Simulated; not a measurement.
# What PBE and PBE0 cost for C4H6Cl4GeN2

C4H6Cl4GeN2 has 17 atoms, and is taken here as neutral and with spin multiplicity 3, which need not be its ground state. A run at the PBE0-D4/def2-TZVP level (418 basis functions) needed 56 s, on 4 threads of an Arm Neoverse V1. Every run below took under a minute.

Neighbour distances include: Ge–Cl 2.25 Å, Ge–N 2.13 Å, C–N 1.16 Å, C–C 1.45 Å. Single points, run with an electronic-structure code. Settings: def2-TZVP (418 functions); unrestricted; no search from other starts. Hardware for each run: 4 threads of an Arm Neoverse V1.
- PBE-D4 (started from an earlier run): 20 s; energy −4182.12780 hartree
- r²SCAN-D4 (started from an earlier run): 46 s; energy −4183.21690 hartree
- PBE0-D4: 56 s; energy −4182.30988 hartree

No ratio to PBE-D4 is drawn for r²SCAN-D4 or PBE0-D4, because of different settings or a start from an earlier run.

The PBE0-D4 run was launched with `dft run in.yaml --threads 4 --pin off --events-out ev --progress --plain --max-ram 6963MiB`.

Times are wall-clock times, each measured once on a shared host, where other jobs can slow it. The times of the program are those of a development build of December 2026. Results belong to these settings; their convergence is not shown here.
